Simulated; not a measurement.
# How long does PBE0 take for Mg3N2?

Mg3N2 has 5 atoms, and is taken here as neutral and with spin multiplicity 3, which need not be its ground state. A run at the PBE0-D4/def2-TZVP level (158 basis functions) took 12 s, on 4 threads of an Arm Neoverse V2. Every run below took under a minute.

Neighbour distances: Mg–Mg 2.94 Å, Mg–N 2.25 to 2.40 Å, N–N 1.21 Å. Single points, run with an electronic-structure code. Settings: def2-TZVP (158 functions); unrestricted; no search from other starts. Each one ran with 4 threads of an Arm Neoverse V2.
- PBE-D4 (started from an earlier run): 6.5 s; energy −709.24047 hartree
- r²SCAN-D4 (started from an earlier run): 17 s; energy −709.57671 hartree
- PBE0-D4: 12 s; energy −709.27737 hartree

No ratio to PBE-D4 is drawn for r²SCAN-D4 or PBE0-D4, because of different settings or a start from an earlier run.

The PBE0-D4 run was launched with `dft run in.yaml --threads 4 --pin off --events-out ev --progress --plain --max-ram 3916MiB`.

Times are wall-clock times, each measured once on a host shared with other jobs, which makes it rough. The program was a development build of December 2026, and later builds may differ in speed. The results hold for the settings shown, and need not be converged.
